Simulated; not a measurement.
# Ba13: results and run times by method

Ba13 has 13 atoms, and is taken here with a charge of −1 and with spin multiplicity 2. A run at the RPA@PBE/def2-TZVP level (520 basis functions) took 60 s, on one NVIDIA H100 GPU and 2 threads of an AMD EPYC 7R13 (Zen 3), building on an earlier run. Every run below took under five minutes.

Neighbour distances: Ba–Ba 4.25 to 4.57 Å. Single points, computed with an electronic-structure code. Settings: def2-TZVP (520 functions); unrestricted; no search from other starts; core potential; started from an earlier run. Each one ran with one NVIDIA H100 GPU and 2 threads of an AMD EPYC 7R13 (Zen 3).

| Method | Energy (hartree) | Correlation energy (hartree) | Wall time | Notes |
| --- | --- | --- | --- | --- |
| PBE | −331.63086 | – | 85 s | density fitting; also forces |
| r²SCAN | −331.44190 | – | 2.9 min | density fitting |
| PBE0 | −331.30867 | – | 62 s | density fitting |
| MP2 | −328.54835 | −2.11361 | 19 s | no frozen orbitals |
| RPA@PBE | −330.10622 | −4.01355 | 60 s | no frozen orbitals |

No ratio to PBE is drawn for the higher levels, since the runs differ in settings. ⟨S²⟩ of the unrestricted determinant reaches 11.40, against 0.75 for a pure spin state.

The RPA@PBE run was launched with `dft run in.yaml --threads 2 --pin off --events-out ev --progress --plain --max-ram 32768MiB --backend cuda --devices 0, --max-vram 18GiB`.

Each time is the wall time of a single run on a host shared with other jobs, which makes it rough. Other jobs may have used the GPU too. The program was a development build of December 2026, and later builds may differ in speed. The results hold for the settings shown, and need not be converged.
